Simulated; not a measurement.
# CH4AlBNa at 2 levels of theory: results, times and hardware

CH4AlBNa (SMILES B[CH2][Al][Na]) has 8 atoms, and is taken here as neutral and with spin multiplicity 2. A run at the CCSD(T)/def2-SVP level (81 basis functions) needed 21 s, on 1 thread of an Arm Neoverse V1.

Neighbour distances include: Na–Al 2.97 Å, Al–C 2.08 Å, B–C 1.50 Å, C–H 1.10 Å. Single points, run with an electronic-structure code. Settings: unrestricted. Each run used 1 thread of an Arm Neoverse V1.

| Method | Basis | Energy (hartree) | Correlation energy (hartree) | Wall time | Notes |
| --- | --- | --- | --- | --- | --- |
| MP2 | def2-TZVPP (192 functions) | −469.15278 | −0.50965 | 33 s | 8 frozen orbitals |
| CCSD(T) | def2-SVP (81 functions) | −468.76571 | −0.33732 | 21 s | 8 frozen orbitals |

No ratio is drawn from the two times, since the runs differ in settings.

The CCSD(T)/def2-SVP run was launched with `dft run input.yaml --threads 1 --pin off --max-ram 2610MiB --events-out events.jsonl --progress --plain --runs-dir runs`.

Each time is the wall time of a single run on a host shared with other jobs, which makes it rough. The times of the program are those of a development build of December 2026. Unless noted, its times include a search for a lower state from other starts. The results hold for the settings shown, and need not be converged.
